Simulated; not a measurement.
# What HF and r²SCAN cost for C3HCaF

C3HCaF has 6 atoms, and is taken here as neutral and with spin multiplicity 3, which need not be its ground state. A run at the r²SCAN-D4/def2-SVP level (85 basis functions) took 3.3 s, on 1 thread of an Intel Xeon 6975P-C (Granite Rapids).

Neighbour distances include: Ca–F 2.29 Å, Ca–C 2.41 to 3.13 Å, C–F 1.49 Å, C–C 1.24 to 1.36 Å. Single points, computed with an electronic-structure code. Settings: unrestricted. Each run used 1 thread of an Intel Xeon 6975P-C (Granite Rapids).
- r²SCAN-D4 (def2-SVP, 85 functions; no search from other starts): 3.3 s; energy −891.78573 hartree
- HF (STO-3G, 34 functions): 0.24 s; energy −880.60463 hartree

No ratio is drawn from the two times, since the runs differ in settings. ⟨S²⟩ of the unrestricted determinant reaches 2.39, against 2.00 for a pure spin state.

The r²SCAN-D4/def2-SVP run was launched with `dft run input.yaml --threads 1 --pin off --max-ram 2610MiB --events-out events.jsonl --progress --plain --runs-dir runs`.

Each time is the wall time of a single run on a shared host, where other jobs can slow it. The program was a development build of December 2026, and later builds may differ in speed. Unless noted, its times include a search for a lower state from other starts. The results hold for the settings shown, and need not be converged.
